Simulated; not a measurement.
# GaAsH at 12 levels of theory: results, times and hardware

GaAsH has 3 atoms, and is taken here as neutral and with spin multiplicity 4, which need not be its ground state. A run at the CCSDTQ/cc-pVDZ level (59 basis functions) took 27 s, on one NVIDIA H100 GPU and 2 threads of an AMD EPYC 7R13 (Zen 3).

Neighbour distances: Ga–As 2.56 Å, As–H 1.54 Å. Single points, run with an electronic-structure code. Settings: unrestricted.

| Method | Basis | Energy (hartree) | Correlation energy (hartree) | Dipole (D) | Wall time | Hardware | Notes |
| --- | --- | --- | --- | --- | --- | --- | --- |
| LDA | cc-pVDZ (59 functions) | −4154.83726 | – | – | 2.0 s | 1 thread, AMD EPYC 7R13 (Zen 3) |  |
| PBE | cc-pVDZ (59 functions) | −4160.54716 | – | – | 3.4 s | 1 thread, AMD EPYC 7R13 (Zen 3) |  |
| r²SCAN | cc-pVDZ (59 functions) | −4161.15085 | – | 1.08 | 9.5 s | 1 thread, AMD EPYC 7R13 (Zen 3) | also forces |
| HF | cc-pVDZ (59 functions) | −4157.91552 | – | – | 4.4 s | 1 thread, AMD EPYC 7R13 (Zen 3) |  |
| B3LYP | cc-pVDZ (59 functions) | −4161.26881 | – | – | 6.5 s | 1 thread, AMD EPYC 7R13 (Zen 3) |  |
| PBE0 | cc-pVDZ (59 functions) | −4160.65215 | – | 1.13 | 5.5 s | 1 thread, AMD EPYC 7R13 (Zen 3) | also forces |
| ωB97M-V | cc-pVDZ (59 functions) | −4160.94395 | – | 1.20 | 17 s | 1 thread, AMD EPYC 7R13 (Zen 3) | also forces |
| B2PLYP | cc-pVDZ (59 functions) | −4160.33650 | – | – | 4.1 s | 1 thread, AMD EPYC 7R13 (Zen 3) | 28 frozen orbitals |
| RPA@PBE | cc-pVDZ (59 functions) | −4158.13074 | −0.24931 | – | 5.5 s | 1 thread, AMD EPYC 7R13 (Zen 3) | 28 frozen orbitals |
| CCSD(T) | cc-pVDZ (59 functions) | −4158.06622 | −0.15070 | – | 20 s | 1 thread, AMD EPYC 7R13 (Zen 3) | 28 frozen orbitals; also forces |
| CCSD(T) | cc-pVTZ (100 functions) | −4158.24208 | −0.18322 | – | 63 s | 1 thread, AMD EPYC 7R13 (Zen 3) | 28 frozen orbitals; also forces |
| CCSDT(Q) | cc-pVDZ (59 functions) | −4158.06752 | −0.15199 | – | 30 s | 1 thread, AMD EPYC 7R13 (Zen 3) | 28 frozen orbitals |
| CCSDTQ | cc-pVDZ (59 functions) | −4158.06754 | −0.15202 | – | 27 s | 1 × NVIDIA H100 + 2 threads, AMD EPYC 7R13 (Zen 3) | 28 frozen orbitals |

No ratio to PBE/cc-pVDZ is drawn for the higher levels, because of different hardware or settings or searches for a lower state. CCSDTQ/cc-pVDZ lies 1.32 millihartree below CCSD(T)/cc-pVDZ.

The CCSDTQ/cc-pVDZ run was launched with `dft run in.yaml --threads 2 --pin off --events-out ev --progress --plain --max-ram 24576MiB --backend cuda --devices 0, --max-vram 18GiB`.

Each time is the wall time of a single run on a shared host, where other jobs can slow it. Other jobs may have used the GPU too. The program was a development build of December 2026, and later builds may differ in speed. Unless noted, its times include a search for a lower state from other starts. Results belong to these settings; their convergence is not shown here.
